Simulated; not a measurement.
# Al2NH4O at 4 levels of theory: results, times and hardware

Al2NH4O (SMILES [NH2][AlH2-][O][Al]) has 8 atoms, and is taken here with a charge of −1 and with spin multiplicity 1. A run at the CCSD(T)/def2-SVPD level (123 basis functions) took 4.5 s, on 2 threads of an Intel Xeon 6975P-C (Granite Rapids). Every run below took under ten seconds.

Neighbour distances: Al–O 1.67 to 1.81 Å, Al–N 1.87 Å, Al–H 1.63 Å, N–H 1.02 Å. Single points, run with an electronic-structure code. Each one ran with 2 threads of an Intel Xeon 6975P-C (Granite Rapids).
- PBE0 (def2-TZVPD, 199 functions; also forces): 2.8 s; energy −617.10466 hartree, HOMO–LUMO gap 4.60 eV
- MP2 (def2-TZVPPD, 241 functions; 12 frozen orbitals): 3.6 s; energy −616.33553 hartree, correlation energy −0.62942 hartree
- CCSD(T) (def2-SVPD, 123 functions; 12 frozen orbitals): 4.5 s; energy −615.96620 hartree, correlation energy −0.58104 hartree

No ratio to PBE0/def2-TZVPD is drawn for MP2/def2-TZVPPD or CCSD(T)/def2-SVPD, since the runs differ in settings.

Another geometry was used too. Neighbour distances: Al–O 1.64 to 1.77 Å, Al–N 1.83 Å, Al–H 1.61 Å, N–H 1.01 Å. Single point, run with an electronic-structure code. Settings: def2-SVPD (123 functions); no search from other starts. r²SCAN-D4 took 1.2 s on 2 threads of an Intel Xeon 6975P-C (Granite Rapids). Result: energy −617.03939 hartree, HOMO–LUMO gap 2.65 eV.

The CCSD(T)/def2-SVPD run was launched with `dft run input.yaml --threads 2 --pin off --max-ram 4350MiB --events-out events.jsonl --progress --plain --runs-dir runs`.

Times are wall-clock times, each measured once on a shared host, where other jobs can slow it. The program was a development build of December 2026, and later builds may differ in speed. Unless noted, its times include a search for a lower state from other starts. The results hold for the settings shown, and need not be converged.
